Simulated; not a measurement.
# What PBE and HSE06 cost for GeSi2N4

The system is a crystal of composition GeSi2N4. A run at the HSE06 level (14 atoms, 2×6×2 k mesh) finished in 64 s, on one NVIDIA H100 GPU and 2 threads of an AMD EPYC 7R13 (Zen 3). Every run below took under five minutes.

Cell: 14 atoms, space group P2_1/m, edges of 7.778, 2.960 and 7.759 Å, angles of 90°, 120.4° and 90°, 11.01 Å³ per atom. Single points with forces, stress and bands on a path, computed with an electronic-structure code. Settings: no spin polarisation. Each one ran with one NVIDIA H100 GPU and 2 threads of an AMD EPYC 7R13 (Zen 3).
- PBE (plane waves to 420 eV with PAW; 4×8×4 mesh): 34 s; gap 3.76 eV, pressure 6.0 GPa, largest force 0.173 eV/Å
- r²SCAN (plane waves to 500 eV with PAW; 4×8×4 mesh; also fields on a grid): 15 s; gap 4.29 eV, pressure 0.0 GPa, largest force 0.006 eV/Å
- HSE06 (plane waves to 420 eV with PAW; 2×6×2 mesh): 64 s; gap 5.28 eV, pressure −0.6 GPa, largest force 0.060 eV/Å
- PBE0 (plane waves to 420 eV with PAW; 2×6×2 mesh): 57 s; gap 6.03 eV, pressure −0.8 GPa, largest force 0.062 eV/Å

No ratio to PBE is drawn for r²SCAN, HSE06 or PBE0, since the runs differ in settings.

Starting cell: 14 atoms, space group P2_1/m, edges of 7.848, 2.985 and 7.823 Å, angles of 90°, 120.4° and 90°, 11.30 Å³ per atom. Relaxation of cell and atoms, computed with an electronic-structure code. Settings: plane waves to 500 eV with PAW; a 4×8×4 k mesh; no spin polarisation. r²SCAN took 51 s on one NVIDIA H100 GPU and 2 threads of an AMD EPYC 7R13 (Zen 3). Result: relaxed volume 11.01 Å³/atom, gap 4.29 eV.

Times are wall-clock times, each measured once on a shared host, where other jobs can slow it. Other jobs may have used the GPU too. The times of the program are those of a development build of December 2026. Gaps are read on the k mesh, which can miss the band edges. The results hold for the settings shown, and need not be converged.
